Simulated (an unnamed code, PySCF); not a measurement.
# C4H9F2N: results and run times by method

C4H9F2N (SMILES CN(C)CC(F)F) has 16 atoms, and is taken here as neutral and with spin multiplicity 1.

Neighbour distances: C–F 1.36 Å, C–N 1.44 to 1.45 Å, C–C 1.54 Å, C–H 1.09 to 1.10 Å. Single points, computed with the unnamed code. Each one ran with 4 threads of an Arm Neoverse V1.

| Method | Basis | Energy (hartree) | Wall time | Notes |
| --- | --- | --- | --- | --- |
| r²SCAN-D4 | def2-SVP (143 functions) | −411.73782 | 2.0 s | no search from other starts |
| HF | STO-3G (44 functions) | −404.67282 | 0.18 s |  |

No ratio is drawn from the two times, since the runs differ in settings.

Another geometry was used too. Neighbour distances: C–F 1.36 Å, C–N 1.45 Å, C–C 1.53 Å, C–H 1.09 to 1.10 Å. NMR calculation, computed with PySCF 2.14.0 (with in-house routines). Settings: def2-SVPD (218 functions); density fitting; continuum solvent, dimethylsulfoxide; HSE06. Result: mean C shielding 126.4 ppm, mean H shielding 28.89 ppm, HOMO–LUMO gap 6.71 eV.

The r²SCAN-D4/def2-SVP run was launched with `dft run input.yaml --threads 4 --pin off --max-ram 7830MiB --events-out events.jsonl --progress --plain --runs-dir runs`.

Each time is the wall time of a single run on a shared host, where other jobs can slow it. The times of the unnamed code are those of a development build of December 2026. Unless noted, its times include a search for a lower state from other starts. The results hold for the settings shown, and need not be converged.
